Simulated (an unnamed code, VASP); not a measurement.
How long does r²SCAN take for FeSi?

The system is a crystal of composition FeSi. A run at the r²SCAN level (2 atoms, 18×18×18 k mesh) needed 2.4 s in the unnamed code, on 3 threads of an Arm Neoverse V2.

Cell: 2 atoms, space group Pm-3m, edges of 2.724 Å, angles of 90°, 10.11 Å³ per atom. Single points with forces and stress, computed with the unnamed code. Settings: plane waves to 500 eV with PAW; an 18×18×18 k mesh; no spin polarisation.

Method  Gap (eV)  Pressure (GPa)  Wall time  Hardware
PBE     none      10.1            2.1 s      3 threads, Arm Neoverse V1
r²SCAN  none      1.3             2.4 s      3 threads, Arm Neoverse V2

No ratio is drawn from the two times, since the runs differ in hardware.

Starting cell: 2 atoms, space group Pm-3m, edges of 2.727 Å, angles of 90°, 10.14 Å³ per atom. Relaxation of cell and atoms, computed with VASP 6.6.1. Settings: plane waves to 600 eV with PAW (Fe, Si); a 16×16×16 k mesh; no spin polarisation; r²SCAN with 1 MPI rank on an Intel Xeon 6975P-C (Granite Rapids). Result: relaxed volume 10.16 Å³/atom, no gap.

The r²SCAN (unnamed code) run was launched with:
    dft run input.yaml --threads 3 --pin off --max-ram 8192MiB --backend cpu --events-out ev --progress --plain --runs-dir out

Times are wall-clock times, each measured once on a shared host, where other jobs can slow it. The unnamed code was a development build of December 2026, and later builds may differ in speed. The results hold for the settings shown, and need not be converged.
